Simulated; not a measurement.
# How long does CCSD(T) take for BH3TeS?

BH3TeS has 6 atoms, and is taken here as neutral and with spin multiplicity 1. A run at the CCSD(T)/def2-TZVPP level (165 basis functions) took 57 s, on 2 threads of an Arm Neoverse V2. Every run below took under a minute.

Neighbour distances include: Te–S 2.59 Å, B–Te 2.12 Å, Te–H 1.65 Å, S–H 1.34 Å. Single points, run with an electronic-structure code. Settings: def2-TZVPP (165 functions); core potential. Each run used 2 threads of an Arm Neoverse V2.

| Method | Energy (hartree) | Correlation energy (hartree) | HOMO–LUMO gap (eV) | Wall time | Notes |
| --- | --- | --- | --- | --- | --- |
| PBE-D4 | −692.56492 | – | – | 2.0 s |  |
| r²SCAN-D4 | −692.83784 | – | – | 3.8 s |  |
| B3LYP-D4 | −692.89997 | – | – | 2.5 s |  |
| PBE0-D4 | −692.61156 | – | 3.08 | 2.2 s |  |
| ωB97M-V | −692.69272 | – | – | 9.0 s |  |
| CCSD(T) | −691.65072 | −0.80131 | – | 57 s | 10 frozen orbitals |

On like hardware and at like settings, r²SCAN-D4 took about 1.9 times as long as PBE-D4, ωB97M-V about 4.5 times and CCSD(T) about 28 times.

The CCSD(T) run was launched with `dft run in.yaml --threads 2 --pin off --events-out ev --progress --plain --max-ram 4352MiB`.

Times are wall-clock times, each measured once on a shared host, where other jobs can slow it. The times of the program are those of a development build of December 2026. Unless noted, its times include a search for a lower state from other starts. Results belong to these settings; their convergence is not shown here.
